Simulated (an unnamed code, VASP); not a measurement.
# Cs2LiCl3 at 2 levels of theory: results, times and hardware

The system is a crystal of composition Cs2LiCl3. A relaxation of cell and atoms at the r²SCAN+rVV10 level (6 atoms, 6×6×6 k mesh) needed 1.7 min in the unnamed code, on 2 threads of an Arm Neoverse V1.

Starting cell: 6 atoms, space group Immm, edges of 9.093 Å, angles of 150.3°, 147.4° and 44.7°, 33.41 Å³ per atom. Relaxation of cell and atoms, run with the unnamed code. Settings: plane waves to 500 eV with PAW; a 6×6×6 k mesh; no spin polarisation. r²SCAN+rVV10 took 1.7 min on 2 threads of an Arm Neoverse V1. Result: relaxed volume 33.84 Å³/atom, gap 4.76 eV.

The cell is the same as at the start above. Single point with forces and stress, computed with VASP 6.6.1. Settings: plane waves to 520 eV with PAW (Cl, Cs_sv, Li_sv); a 6×6×6 k mesh; no spin polarisation; PBEsol with 1 MPI rank on an AMD EPYC (Zen 5). Result: gap 4.37 eV.

The r²SCAN+rVV10 run was launched with `dft run input.yaml --threads 2 --pin off --max-ram 2211MiB --backend cpu --events-out ev --progress --plain --runs-dir out`.

Times are wall-clock times, each measured once on a host shared with other jobs, which makes it rough. The times of the unnamed code are those of a development build of December 2026. Gaps are read on the k mesh, which can miss the band edges. The results hold for the settings shown, and need not be converged.
